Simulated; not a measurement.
The cost of calculations on C5H5FOSi

C5H5FOSi (SMILES O=CC1=C(F)C=C[SiH2]1) has 13 atoms, and is taken here as neutral and with spin multiplicity 1. A run at the r²SCAN-D4/def2-SVP level (141 basis functions) finished in 4.5 s, on 2 threads of an Intel Xeon Platinum 8259CL (Cascade Lake).

Neighbour distances include: Si–C 1.89 to 1.90 Å, C–F 1.34 Å, C–O 1.21 Å, C–C 1.34 to 1.45 Å. Single points, computed with an electronic-structure code. Each run used 2 threads of an Intel Xeon Platinum 8259CL (Cascade Lake).

Method     Basis                     Energy (hartree)  HOMO–LUMO gap (eV)  Wall time  Notes
r²SCAN-D4  def2-SVP (141 functions)  −657.46895        2.63                4.5 s      no search from other starts
HF         STO-3G (49 functions)     −647.35162        –                   0.75 s

No ratio is drawn from the two times, since the runs differ in settings.

The r²SCAN-D4/def2-SVP run was launched with:
    dft run input.yaml --threads 2 --pin off --max-ram 5220MiB --events-out events.jsonl --progress --plain --runs-dir runs

Times are wall-clock times, each measured once on a host shared with other jobs, which makes it rough. The times of the program are those of a development build of December 2026. Unless noted, its times include a search for a lower state from other starts. Results belong to these settings; their convergence is not shown here.
